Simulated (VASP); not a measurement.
# MnB6 at 2 levels of theory: results, times and hardware

The system is a crystal of composition MnB6. A run at the r²SCAN level (7 atoms, 12×12×12 k mesh) took 10 min in VASP, with 1 MPI rank on an AMD EPYC (Zen 5).

Cell: 7 atoms, space group P6/m, edges of 4.603, 4.603 and 2.744 Å, angles of 90°, 90° and 120°, 7.19 Å³ per atom. Single points with forces, stress and fields on a grid, computed with VASP 6.6.1. Settings: a 12×12×12 k mesh; no spin polarisation.

| Method | Basis | Gap (eV) | Pressure (GPa) | Largest force (eV/Å) | Wall time | Hardware |
| --- | --- | --- | --- | --- | --- | --- |
| PBE | PAW (B, Mn_pv), 520 eV | none | 0.1 | 0.015 | 2.9 min | 1 MPI rank, AMD EPYC 9R45 (Zen 5) |
| r²SCAN | PAW (B, Mn_pv), 550 eV | none | −2.7 | 0.140 | 10 min | 1 MPI rank, AMD EPYC (Zen 5) |

No cost ratio is given, since the runs differ in hardware and settings. The time of r²SCAN includes a first step with PBE, which took 2.7 min.

Each step of the r²SCAN run was launched with `mpirun -np 1 vasp_std > vasp.out`.

Times are wall-clock times, each measured once on a shared host, where other jobs can slow it. Results belong to these settings; their convergence is not shown here.
